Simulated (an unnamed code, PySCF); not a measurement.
What LDA and PBE0 cost for C4H3NO3

C4H3NO3 (SMILES O=COc1ccon1) has 11 atoms, and is taken here as neutral and with spin multiplicity 1. An NMR calculation at the PBE0/pcSseg-1 level (151 basis functions) took 14 s in PySCF, on 1 thread of an Arm Neoverse V1.

Neighbour distances include: N–O 1.34 Å, C–O 1.19 to 1.36 Å, C–N 1.31 Å, C–C 1.36 to 1.42 Å. NMR calculations with field gradients, run with PySCF 2.14.0 (with in-house routines). Settings: density fitting. Each run used 1 thread of an Arm Neoverse V1.

Method   Basis                     Mean C shielding (ppm)  Mean H shielding (ppm)  HOMO–LUMO gap (eV)  Wall time  Notes
LDA      pcSseg-1 (151 functions)  27.5                    22.85                   4.94                9.1 s      continuum solvent, water; also a triplet excitation
HCTH407  6-311G** (162 functions)  43.7                    23.83                   4.96                15 s       continuum solvent, chloroform; also a triplet excitation
PBE0     pcSseg-1 (151 functions)  35.2                    23.55                   7.11                14 s

No ratio to LDA/pcSseg-1 is drawn for PBE0/pcSseg-1, since the runs differ in settings.

Neighbour distances include: N–O 1.34 Å, C–O 1.19 to 1.36 Å, C–N 1.31 Å, C–C 1.36 to 1.42 Å. Single point, computed with the unnamed code. Settings: def2-SVP (127 functions); no search from other starts. r²SCAN-D4 result: energy −434.03893 hartree.

The r²SCAN-D4/def2-SVP run was launched with:
    dft run input.yaml --threads 2 --pin off --max-ram 4350MiB --events-out events.jsonl --progress --plain --runs-dir runs

Times are wall-clock times, each measured once on a shared host, where other jobs can slow it. The unnamed code was a development build of December 2026. The results hold for the settings shown, and need not be converged.
